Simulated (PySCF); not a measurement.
What B97-2 and PBE0 cost for C3H11O4PSi2

C3H11O4PSi2 (SMILES C=C[SiH](C[SiH3])OP(=O)(O)O) has 21 atoms, and is taken here as neutral and with spin multiplicity 1. An NMR calculation at the PBE0/pcSseg-1 level (246 basis functions) took 97 s in PySCF, on 1 thread of an Arm Neoverse N1.

Neighbour distances include: P–O 1.45 to 1.60 Å, Si–O 1.65 Å, Si–C 1.88 to 1.90 Å, C–C 1.32 Å. NMR calculations with field gradients, computed with PySCF 2.14.0 (with in-house routines). Settings: density fitting. Each one ran with 1 thread of an Arm Neoverse N1.

Method  Basis                     Mean C shielding (ppm)  Mean H shielding (ppm)  HOMO–LUMO gap (eV)  Wall time  Notes
B97-2   def2-SVP (207 functions)  110.0                   27.87                   7.36                73 s       continuum solvent, dimethylsulfoxide
PBE0    pcSseg-1 (246 functions)  93.9                    27.70                   7.57                97 s

No ratio is drawn from the two times, since the runs differ in settings.

Times are wall-clock times, each measured once on a shared host, where other jobs can slow it. Results belong to these settings; their convergence is not shown here.
